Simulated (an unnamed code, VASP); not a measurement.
# The cost of calculations on PtTe2

The system is a crystal of composition PtTe2. A run at the PBE0 level (3 atoms, 4×4×3 k mesh) needed 7.8 min in VASP, with 1 MPI rank on an Intel Xeon Platinum 8488C (Sapphire Rapids).

Cell: 3 atoms, space group P-3m1, edges of 4.010, 4.010 and 5.201 Å, angles of 90°, 90° and 120°, 24.14 Å³ per atom. Single points with forces and stress, computed with the unnamed code. Settings: no spin polarisation.

| Method | Basis | k mesh | Gap (eV) | Pressure (GPa) | Largest force (eV/Å) | Hardware |
| --- | --- | --- | --- | --- | --- | --- |
| PBE | all-electron LAPW | 5×5×3 | none | 8.7 | 0.816 | 2 threads, Arm Neoverse V1 |
| r²SCAN-D3(BJ) | PAW, 500 eV | 6×6×4 | none | 5.1 | 0.890 | 2 threads, Intel Xeon 6975P-C (Granite Rapids) |
| r²SCAN0 | PAW, 500 eV | 4×4×3 | none | 4.0 | 0.341 | 1 × NVIDIA H100 + 2 threads, AMD EPYC 7R13 (Zen 3) |
| r²SCAN50 | PAW, 500 eV | 4×4×3 | none | 1.2 | 0.015 | 1 × NVIDIA H100 + 2 threads, AMD EPYC 7R13 (Zen 3) |
| r²SCANh | PAW, 500 eV | 4×4×3 | none | 5.8 | 0.538 | 1 × NVIDIA H100 + 2 threads, AMD EPYC 7R13 (Zen 3) |

No ratio to PBE is drawn for the higher levels, since the runs differ in hardware and settings.

The cell is the same as above. Single points, computed with VASP 6.6.1. Settings: no spin polarisation.

| Method | Basis | k mesh | Gap (eV) | Pressure (GPa) | Largest force (eV/Å) | Wall time | Hardware | Notes |
| --- | --- | --- | --- | --- | --- | --- | --- | --- |
| PBE | PAW (Pt_GW, Te_GW), 450 eV | 4×4×3 | none | 8.2 | 0.773 | 14 s | 1 MPI rank, Intel Xeon Platinum 8488C (Sapphire Rapids) | also forces, stress and fields on a grid |
| TB-mBJ | PAW (Pt, Te), 520 eV | 8×8×5 | none | – | – | 97 s | 1 MPI rank, Intel Xeon 6975P-C (Granite Rapids) |  |
| HF | PAW (Pt, Te), 400 eV | 4×4×3 | none | 4.2 | 0.032 | 9.0 min | 1 MPI rank, Intel Xeon Platinum 8488C (Sapphire Rapids) | also forces and stress |
| PBE0 | PAW (Pt, Te), 400 eV | 4×4×3 | none | 4.1 | 0.415 | 7.8 min | 1 MPI rank, Intel Xeon Platinum 8488C (Sapphire Rapids) | also forces and stress |

No ratio to PBE is drawn for TB-mBJ or PBE0, since the runs differ in hardware or settings. The times of TB-mBJ, HF and PBE0 include a first step with PBE, which took 16 s, 5.7 s and 6.4 s.

The starting cell is the same as above. Relaxations of cell and atoms, computed with the unnamed code. Settings: a 9×9×6 k mesh; no spin polarisation. Each run used 2 threads of an Intel Xeon 6975P-C (Granite Rapids).

| Method | Basis | Relaxed volume (Å³/atom) | Gap (eV) |
| --- | --- | --- | --- |
| PBE | PAW (an earlier set), 420 eV | 25.91 | none |
| r²SCAN | PAW (an earlier set), 500 eV | 25.88 | none |

Starting cell: 3 atoms, space group P-3m1, edges of 4.090, 4.090 and 5.298 Å, angles of 90°, 90° and 120°, 25.59 Å³ per atom. Relaxation of cell and atoms, computed with VASP 6.6.1. Settings: plane waves to 500 eV with PAW (Pt, Te); a 3×3×2 k mesh; no spin polarisation. PBE0 took 48 min with 1 MPI rank on an Intel Xeon Platinum 8488C (Sapphire Rapids). Result: relaxed volume 26.34 Å³/atom, no gap.

The time of PBE0 includes a first relaxation with PBE, which took 88 s.

Each step of the PBE0 (single point) run was launched with `mpirun -np 1 vasp_std > vasp.out`.

Each time is the wall time of a single run on a shared host, where other jobs can slow it. The unnamed code was a development build of December 2026. The 3×3×2 and 4×4×3 meshes are coarse, and a denser one would cost more. The results hold for the settings shown, and need not be converged.
